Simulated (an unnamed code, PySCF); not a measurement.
# C4H6ClFO2 at 4 levels of theory: results, times and hardware

C4H6ClFO2 (SMILES CC(F)(Cl)CC(=O)O) has 14 atoms, and is taken here as neutral and with spin multiplicity 1. A run at the CCSD(T)/def2-SVP level (146 basis functions) finished in 46 s in the unnamed code, on 4 threads of an Arm Neoverse V1.

Neighbour distances include: C–Cl 1.83 Å, C–F 1.37 Å, C–O 1.21 to 1.34 Å, C–C 1.51 to 1.53 Å. Single points, computed with the unnamed code. Each one ran with 4 threads of an Arm Neoverse V1.

| Method | Basis | Energy (hartree) | Correlation energy (hartree) | Wall time | Notes |
| --- | --- | --- | --- | --- | --- |
| MP2 | def2-TZVPP (343 functions) | −865.40363 | −1.56865 | 11 s | 12 frozen orbitals |
| CCSD(T) | def2-SVP (146 functions) | −864.51675 | −1.32088 | 46 s | 12 frozen orbitals |

No cost ratio is given, since the runs differ in settings.

Another geometry was used too. Neighbour distances include: C–Cl 1.80 Å, C–F 1.37 Å, C–O 1.20 to 1.33 Å, C–C 1.51 to 1.53 Å. NMR calculation with field gradients, computed with PySCF 2.14.0 (with in-house routines). Settings: pcSseg-1 (173 functions); density fitting; LC-ωPBE. Result: mean C shielding 96.4 ppm, mean H shielding 28.54 ppm, HOMO–LUMO gap 13.29 eV.

Neighbour distances include: C–Cl 1.80 Å, C–F 1.37 Å, C–O 1.20 to 1.33 Å, C–C 1.51 to 1.53 Å. Single point, computed with the unnamed code. Settings: def2-SVP (146 functions); no search from other starts. r²SCAN-D4 took 2.3 s on 4 threads of an Arm Neoverse V1. Result: energy −865.87267 hartree.

The CCSD(T)/def2-SVP run was launched with `dft run input.yaml --threads 4 --pin off --max-ram 7830MiB --events-out events.jsonl --progress --plain --runs-dir runs`.

Times are wall-clock times, each measured once on a host shared with other jobs, which makes it rough. The unnamed code was a development build of December 2026, and later builds may differ in speed. Unless noted, its times include a search for a lower state from other starts. The results hold for the settings shown, and need not be converged.
